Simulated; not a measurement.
The cost of calculations on CH5FNSi

CH5FNSi (SMILES [CH2][SiH](N)F) has 9 atoms, and is taken here as neutral and with spin multiplicity 2. A run at the CCSD(T)/def2-TZVPP level (205 basis functions) took 3.7 min, on 4 threads of an Arm Neoverse V1. Every run below took under five minutes.

Neighbour distances include: Si–F 1.61 Å, Si–N 1.70 Å, Si–C 1.83 Å, Si–H 1.48 Å. Single points, computed with an electronic-structure code. Settings: unrestricted. Each run used 4 threads of an Arm Neoverse V1.

Method        Basis                       Energy (hartree)  Correlation energy (hartree)  Dipole (D)  Wall time  Notes
BLYP-D4       def2-TZVPP (205 functions)  −485.30599        –                             –           2.3 s
revPBE-D4     def2-TZVPP (205 functions)  −485.23329        –                             –           2.5 s
B97M-V        def2-TZVPP (205 functions)  −485.22789        –                             –           11 s
r²SCAN-D4     def2-TZVPP (205 functions)  −485.22966        –                             1.85        6.0 s      also forces
CAM-B3LYP-D4  def2-TZVPP (205 functions)  −485.29262        –                             –           3.8 s
HSE06-D4      def2-TZVPP (205 functions)  −485.00268        –                             –           3.5 s
PBE0-D4       def2-TZVPP (205 functions)  −485.01915        –                             –           3.4 s
PBE-QIDH      def2-TZVPP (205 functions)  −484.90795        –                             –           4.7 s      8 frozen orbitals
MP2           def2-QZVPP (391 functions)  −484.57737        −0.78527                      –           21 s       8 frozen orbitals
RPA@PBE       def2-TZVPP (205 functions)  −484.91343        −1.18866                      –           6.0 s      8 frozen orbitals
CCSD(T)       def2-TZVPP (205 functions)  −484.55807        −0.78502                      –           3.7 min    8 frozen orbitals

No ratio to BLYP-D4/def2-TZVPP is drawn for the higher levels, because of different settings or searches for a lower state.

The CCSD(T)/def2-TZVPP run was launched with:
    dft run in.yaml --threads 4 --pin off --events-out ev --progress --plain --max-ram 10444MiB

Each time is the wall time of a single run on a host shared with other jobs, which makes it rough. The times of the program are those of a development build of December 2026. Unless noted, its times include a search for a lower state from other starts. The results hold for the settings shown, and need not be converged.
